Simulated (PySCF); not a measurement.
# C6H3F3OSe at 2 levels of theory: results, times and hardware

C6H3F3OSe (SMILES O=C(c1ccc[se]1)C(F)(F)F) has 14 atoms, and is taken here as neutral and with spin multiplicity 1. An NMR calculation at the B3LYP/pcSseg-2 level (465 basis functions) took 2.9 min in PySCF, on 2 threads of an Intel Xeon Platinum 8488C (Sapphire Rapids).

Neighbour distances include: C–Se 1.84 to 1.87 Å, C–F 1.32 to 1.34 Å, C–O 1.21 Å, C–C 1.37 to 1.55 Å. NMR calculations, run with PySCF 2.14.0 (with in-house routines). Settings: density fitting. Each run used 2 threads of an Intel Xeon Platinum 8488C (Sapphire Rapids).

| Method | Basis | Mean C shielding (ppm) | Mean H shielding (ppm) | HOMO–LUMO gap (eV) | Wall time | Notes |
| --- | --- | --- | --- | --- | --- | --- |
| B3LYP | pcSseg-2 (465 functions) | 26.4 | 23.33 | 4.66 | 2.9 min |  |
| PBE0 | pcSseg-1 (226 functions) | 37.5 | 23.27 | 5.10 | 64 s | also field gradients and fields on a grid |

No cost ratio is given, since the runs differ in settings.

Times are wall-clock times, each measured once on a shared host, where other jobs can slow it. The results hold for the settings shown, and need not be converged.
